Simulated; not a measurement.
# How long does r²SCAN take for Ti35FeO72?

The system is a supercell of composition Ti35FeO72 with a charge of −1 per cell. A run at the r²SCAN level (108 atoms, 1×1×1 shifted k mesh) finished in 37 s, on one NVIDIA GB200 GPU and 8 threads of an Arm Neoverse V2. Every run below took under a minute.

Cell: 108 atoms, edges of 11.311, 11.311 and 9.548 Å, angles of 90°, 11.31 Å³ per atom. Single point with forces, populations and analysis of states, run with an electronic-structure code. Settings: plane waves to 500 eV with PAW; a 1×1×1 shifted k mesh; spin-polarised; symmetry off. r²SCAN took 37 s on one NVIDIA GB200 GPU and 8 threads of an Arm Neoverse V2. Result: gap 1.27 eV, net moment 5.00 μB.

Starting cell: 108 atoms, edges of 11.311, 11.311 and 9.548 Å, angles of 90°, 11.31 Å³ per atom. Its atoms' positions may differ from those above. Relaxation of the atoms, run with an electronic-structure code. Further output: populations. Settings: plane waves to 420 eV with PAW; a 1×1×1 shifted k mesh; spin-polarised; symmetry off. PBEsol took 20 s on one NVIDIA GB200 GPU and 8 threads of an Arm Neoverse V2. Result: gap 0.23 eV, net moment 1.00 μB.

The r²SCAN run was launched with `dft run in.yaml --threads 8 --pin off --max-ram 118750MiB --runs-dir r --events-out ev --progress --plain --backend cuda --devices 0, --max-vram 170GiB`.

Each time is the wall time of a single run on a shared host, where other jobs can slow it. Other jobs may have used the GPU too. The program was a development build of December 2026, and later builds may differ in speed. With spin, its times can include a search for a lower state. Gaps lie between the cell's highest filled and lowest empty level on the k mesh. Results belong to these settings; their convergence is not shown here.
